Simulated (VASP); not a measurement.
# How long does r²SCAN take for RuTl?

The system is a crystal of composition RuTl. A run at the r²SCAN level (2 atoms, 14×14×12 k mesh) took 21 min in VASP, with 1 MPI rank on an Intel Xeon.

Starting cell: 2 atoms, space group P-6m2, edges of 3.658, 3.658 and 3.715 Å, angles of 90°, 90° and 120°, 21.53 Å³ per atom. Relaxation of cell and atoms, run with VASP 6.6.1. Settings: plane waves to 600 eV with PAW (Ru_pv, Tl_d); an 8×8×7 k mesh; no spin polarisation. PBE took 3.7 min with 1 MPI rank on an AMD EPYC 7R13 (Zen 3). Result: relaxed volume 18.53 Å³/atom, no gap.

Another cell: 2 atoms, edges of 3.658, 3.658 and 3.715 Å, angles of 90°, 90° and 120°, 21.53 Å³ per atom. Single point with forces and stress, computed with VASP 6.6.1. Settings: plane waves to 550 eV with PAW (Ru_pv, Tl_d); a 14×14×12 k mesh; no spin polarisation. r²SCAN took 21 min with 1 MPI rank on an Intel Xeon. Result: no gap, pressure −8.6 GPa, largest force 0.520 eV/Å.

The forces show that the atoms are well away from equilibrium. The time of r²SCAN includes a first step with PBE, which took 5.1 min.

Each step of the r²SCAN run was launched with `mpirun -np 1 vasp_std > vasp.out`.

Times are wall-clock times, each measured once on a shared host, where other jobs can slow it. Results belong to these settings; their convergence is not shown here.
